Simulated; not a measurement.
# Timings for Au4H5: PBE, RPA@PBE and more

Au4H5 has 9 atoms, and is taken here as neutral and with spin multiplicity 2. A run at the RPA@PBE/def2-TZVP level (190 basis functions) needed 17 s, on 4 threads of an Arm Neoverse V2, building on an earlier run. Every run below took under a minute.

Neighbour distances: Au–Au 2.74 Å, Au–H 1.58 to 1.82 Å. Single points, computed with an electronic-structure code. Settings: def2-TZVP (190 functions); unrestricted; no search from other starts; core potential; started from an earlier run. Each run used 4 threads of an Arm Neoverse V2.

| Method | Energy (hartree) | Correlation energy (hartree) | Dipole (D) | Wall time | Notes |
| --- | --- | --- | --- | --- | --- |
| PBE-D4 | −546.15205 | – | 1.06 | 6.0 s | also forces |
| r²SCAN-D4 | −546.22219 | – | – | 12 s |  |
| HSE06-D4 | −545.94470 | – | – | 9.5 s |  |
| PBE0-D4 | −545.94530 | – | – | 10 s |  |
| r²SCAN0-D4 | −545.95462 | – | – | 17 s |  |
| MP2 | −543.84479 | −1.82939 | – | 9.0 s | no frozen orbitals |
| RPA@PBE | −544.31240 | −2.42171 | – | 17 s | no frozen orbitals |

No ratio to PBE-D4 is drawn for the higher levels, since the runs differ in settings.

The RPA@PBE run was launched with `dft run in.yaml --threads 4 --pin off --events-out ev --progress --plain --max-ram 4787MiB`.

Times are wall-clock times, each measured once on a shared host, where other jobs can slow it. The times of the program are those of a development build of December 2026. The results hold for the settings shown, and need not be converged.
